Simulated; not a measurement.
# Ba2ZnTl at 2 levels of theory: results, times and hardware

The system is a crystal of composition Ba2ZnTl. A relaxation of cell and atoms at the r²SCAN level (4 atoms, 10×10×10 k mesh) took 63 s, on 1 thread of an Intel Xeon Platinum 8488C (Sapphire Rapids). Every run below took under five minutes.

Starting cell: 4 atoms, space group Fm-3m, edges of 5.929 Å, angles of 60°, 36.84 Å³ per atom. Relaxations of cell and atoms, computed with an electronic-structure code. Settings: a 10×10×10 k mesh; no spin polarisation.
- PBE (plane waves to 420 eV with PAW): 38 s on 1 thread of an Arm Neoverse V1; relaxed volume 37.04 Å³/atom, no gap
- r²SCAN (plane waves to 500 eV with PAW): 63 s on 1 thread of an Intel Xeon Platinum 8488C (Sapphire Rapids); relaxed volume 36.61 Å³/atom, no gap

No ratio is drawn from the two times, since the runs differ in hardware and settings.

The r²SCAN run was launched with `dft run input.yaml --threads 1 --pin off --max-ram 2560MiB --backend cpu --events-out ev --progress --plain --runs-dir out`.

Times are wall-clock times, each measured once on a shared host, where other jobs can slow it. The program was a development build of December 2026, and later builds may differ in speed. Results belong to these settings; their convergence is not shown here.
